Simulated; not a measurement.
# C7H8O2 at 11 levels of theory: results, times and hardware

C7H8O2 (SMILES Cc1cccc(O)c1O) has 17 atoms, and is taken here as neutral and with spin multiplicity 1. A run at the CCSD(T)/def2-TZVPP level (391 basis functions) needed 27 s, on one NVIDIA H100 GPU and 2 threads of an AMD EPYC 7R13 (Zen 3).

Neighbour distances: C–O 1.36 to 1.37 Å, C–C 1.38 to 1.49 Å, O–H 0.96 Å, C–H 1.08 to 1.09 Å. Single points, computed with an electronic-structure code. Each run used one NVIDIA H100 GPU and 2 threads of an AMD EPYC 7R13 (Zen 3).

| Method | Basis | Energy (hartree) | Correlation energy (hartree) | HOMO–LUMO gap (eV) | Dipole (D) | Wall time | Notes |
| --- | --- | --- | --- | --- | --- | --- | --- |
| LDA | def2-TZVPP (391 functions) | −418.62253 | – | 4.25 | – | 2.1 s |  |
| BLYP-D4 | def2-TZVPP (391 functions) | −422.07288 | – | 4.27 | – | 3.1 s |  |
| B97M-V | def2-TZVPP (391 functions) | −422.15421 | – | 4.70 | – | 5.5 s |  |
| r²SCAN-D4 | def2-TZVPP (391 functions) | −421.95659 | – | 4.63 | 1.96 | 4.2 s | also forces |
| BHLYP-D4 | def2-TZVPP (391 functions) | −421.95504 | – | 8.12 | – | 2.4 s |  |
| HSE06-D4 | def2-TZVPP (391 functions) | −421.68923 | – | 5.44 | – | 2.3 s |  |
| PBE0-D4 | def2-TZVPP (391 functions) | −421.71224 | – | 6.21 | – | 3.4 s |  |
| B2PLYP | def2-TZVPP (391 functions) | −421.84185 | – | – | – | 6.0 s | 9 frozen orbitals |
| MP2 | def2-QZVPP (753 functions) | −421.34647 | −1.70349 | – | – | 10 s | 9 frozen orbitals |
| RPA@PBE | def2-TZVPP (391 functions) | −422.02409 | −2.48553 | – | – | 4.8 s | 9 frozen orbitals |
| CCSD(T) | def2-TZVPP (391 functions) | −421.32283 | −1.69817 | – | – | 27 s | 9 frozen orbitals |

No ratio to LDA/def2-TZVPP is drawn for the higher levels, because of different settings or a GPU on a shared host.

The CCSD(T)/def2-TZVPP run was launched with `dft run in.yaml --threads 2 --pin off --events-out ev --progress --plain --max-ram 22528MiB --backend cuda --devices 0, --max-vram 18GiB`.

Times are wall-clock times, each measured once on a shared host, where other jobs can slow it. Other jobs may have used the GPU too. The times of the program are those of a development build of December 2026. Unless noted, its times include a search for a lower state from other starts. The results hold for the settings shown, and need not be converged.
